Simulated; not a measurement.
How long does r²SCAN take for LiSiNHF?

LiSiNHF has 5 atoms, and is taken here with a charge of +1 and with spin multiplicity 2. A run at the r²SCAN-D4/def2-SVP level (60 basis functions) needed 6.3 s, on 1 thread of an Intel Xeon at 2.5 GHz (Skylake/Cascade Lake). Every run below took under ten seconds.

Neighbour distances: Si–F 1.79 Å, Si–N 1.61 Å, Li–F 1.70 Å, Si–H 1.44 Å. Single points, run with an electronic-structure code. Settings: unrestricted. Each one ran with 1 thread of an Intel Xeon at 2.5 GHz (Skylake/Cascade Lake).

Method     Basis                    Energy (hartree)  Wall time  Notes
r²SCAN-D4  def2-SVP (60 functions)  −451.61504        6.3 s      no search from other starts
HF         STO-3G (25 functions)    −445.12492        1.5 s

No ratio is drawn from the two times, since the runs differ in settings. ⟨S²⟩ of the unrestricted determinant reaches 1.37, against 0.75 for a pure spin state.

The r²SCAN-D4/def2-SVP run was launched with:
    dft run input.yaml --threads 1 --pin off --max-ram 2610MiB --events-out events.jsonl --progress --plain --runs-dir runs

Each time is the wall time of a single run on a host shared with other jobs, which makes it rough. The times of the program are those of a development build of December 2026. Unless noted, its times include a search for a lower state from other starts. The results hold for the settings shown, and need not be converged.
